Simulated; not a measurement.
# What r²SCAN and PBE0 cost for C2H7O2V

C2H7O2V (SMILES [CH3][V]([CH3])(=[O])[OH]) has 12 atoms, and is taken here as neutral and with spin multiplicity 3, which need not be its ground state. A run at the PBE0/def2-SVPD level (176 basis functions) needed 22 s, on 2 threads of an Intel Xeon Platinum 8488C (Sapphire Rapids). Every run below took under a minute.

Neighbour distances: V–O 1.52 to 1.62 Å, V–C 2.13 Å, O–H 0.95 Å, C–H 1.08 to 1.09 Å. Single points, run with an electronic-structure code. Settings: unrestricted. Hardware for each run: 2 threads of an Intel Xeon Platinum 8488C (Sapphire Rapids).
- r²SCAN-D4 (def2-SVP, 122 functions; no search from other starts): 6.9 s; energy −1174.37326 hartree
- HF (STO-3G, 45 functions): 5.1 s; energy −1159.68815 hartree

No cost ratio is given, since the runs differ in settings.

Another geometry was used too. Neighbour distances: V–O 1.55 to 1.74 Å, V–C 2.00 Å, O–H 0.96 Å, C–H 1.10 Å. Single point, run with an electronic-structure code. Settings: def2-SVPD (176 functions); unrestricted. PBE0 took 22 s on 2 threads of an Intel Xeon Platinum 8488C (Sapphire Rapids). Result: energy −1174.08451 hartree.

The PBE0/def2-SVPD run was launched with `dft run input.yaml --threads 2 --pin off --max-ram 5220MiB --events-out events.jsonl --progress --plain --runs-dir runs`.

Each time is the wall time of a single run on a shared host, where other jobs can slow it. The times of the program are those of a development build of December 2026. Unless noted, its times include a search for a lower state from other starts. Results belong to these settings; their convergence is not shown here.
